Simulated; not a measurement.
# C3H11NSi2 at 3 levels of theory: results, times and hardware

C3H11NSi2 (SMILES C=C[SiH2]N(C)[SiH3]) has 17 atoms, and is taken here as neutral and with spin multiplicity 1. A run at the CCSD(T)/def2-SVP level (147 basis functions) needed 77 s, on 2 threads of an Intel Xeon at 2.5 GHz (Skylake/Cascade Lake). Every run below took under five minutes.

Neighbour distances include: Si–N 1.76 Å, Si–C 1.88 Å, C–N 1.47 Å, C–C 1.35 Å. Single points, run with an electronic-structure code. Hardware for each run: 2 threads of an Intel Xeon at 2.5 GHz (Skylake/Cascade Lake).

| Method | Basis | Energy (hartree) | Correlation energy (hartree) | Wall time | Notes |
| --- | --- | --- | --- | --- | --- |
| MP2 | def2-TZVPP (362 functions) | −753.39181 | −0.96574 | 54 s | 14 frozen orbitals |
| CCSD(T) | def2-SVP (147 functions) | −752.91641 | −0.89201 | 77 s | 14 frozen orbitals |

No ratio is drawn from the two times, since the runs differ in settings.

Another geometry was used too. Neighbour distances include: Si–N 1.73 to 1.74 Å, Si–C 1.89 Å, C–N 1.45 Å, C–C 1.32 Å. Single point, run with an electronic-structure code. Settings: def2-SVP (147 functions); no search from other starts. r²SCAN-D4 took 6.0 s on 2 threads of an Intel Xeon at 2.5 GHz (Skylake/Cascade Lake). Result: energy −754.20121 hartree, HOMO–LUMO gap 4.73 eV.

The CCSD(T)/def2-SVP run was launched with `dft run input.yaml --threads 2 --pin off --max-ram 5220MiB --events-out events.jsonl --progress --plain --runs-dir runs`.

Each time is the wall time of a single run on a host shared with other jobs, which makes it rough. The times of the program are those of a development build of December 2026. Unless noted, its times include a search for a lower state from other starts. The results hold for the settings shown, and need not be converged.
